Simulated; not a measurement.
# The cost of calculations on C2H5NSi

C2H5NSi has 9 atoms, and is taken here with a charge of +1 and with spin multiplicity 2. A run at the BCCD(T)/6-31G level (50 basis functions) took 8.0 s, on 2 threads of an Intel Xeon at 2.6 GHz. Every run below took under ten seconds.

Neighbour distances include: Si–N 1.79 Å, Si–C 1.78 to 1.85 Å, C–N 1.28 Å, Si–H 1.48 Å. Single points, run with an electronic-structure code. Settings: unrestricted. Each run used 2 threads of an Intel Xeon at 2.6 GHz.

| Method | Basis | Energy (hartree) | Correlation energy (hartree) | Wall time | Notes |
| --- | --- | --- | --- | --- | --- |
| revPBE-D3(BJ)-ATM | aug-cc-pVDZ (141 functions) | −423.03082 | – | 4.0 s | also forces |
| BCCD(T) | 6-31G (50 functions) | −421.91509 | −0.36930 | 8.0 s | 8 frozen orbitals |

No ratio is drawn from the two times, since the runs differ in settings. ⟨S²⟩ of the unrestricted determinant reaches 0.95, against 0.75 for a pure spin state. The T1 diagnostic reaches 0.050, so coupled cluster is less dependable here than usual.

The BCCD(T)/6-31G run was launched with `dft run in.yaml --threads 2 --pin off --events-out ev --progress --plain --max-ram 4352MiB`.

Times are wall-clock times, each measured once on a shared host, where other jobs can slow it. The times of the program are those of a development build of December 2026. Unless noted, its times include a search for a lower state from other starts. Results belong to these settings; their convergence is not shown here.
